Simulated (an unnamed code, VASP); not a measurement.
# PBEsol and r²SCAN for LiH3O2

The system is a crystal of composition LiH3O2. A relaxation of cell and atoms at the r²SCAN+rVV10 level (6 atoms, 8×8×8 k mesh) took 41 s in the unnamed code, on 2 threads of an AMD EPYC 9R45 (Zen 5).

Starting cell: 6 atoms, space group Imm2, edges of 4.570 Å, angles of 136.4°, 98.6° and 97.2°, 10.18 Å³ per atom. Relaxation of cell and atoms, computed with the unnamed code. Settings: plane waves to 500 eV with PAW; an 8×8×8 k mesh; no spin polarisation. r²SCAN+rVV10 took 41 s on 2 threads of an AMD EPYC 9R45 (Zen 5). Result: relaxed volume 9.43 Å³/atom, gap 2.56 eV.

The cell is the same as at the start above. Single point with forces and stress, computed with VASP 6.6.1. Settings: plane waves to 520 eV with PAW (H, Li_sv, O); an 8×8×8 k mesh; no spin polarisation; PBEsol. Result: gap 2.15 eV, largest force 0.184 eV/Å.

The r²SCAN+rVV10 run was launched with `dft run input.yaml --threads 2 --pin off --max-ram 2211MiB --backend cpu --events-out ev --progress --plain --runs-dir out`.

Times are wall-clock times, each measured once on a host shared with other jobs, which makes it rough. The unnamed code was a development build of December 2026, and later builds may differ in speed. Gaps are read on the k mesh, which can miss the band edges. The results hold for the settings shown, and need not be converged.
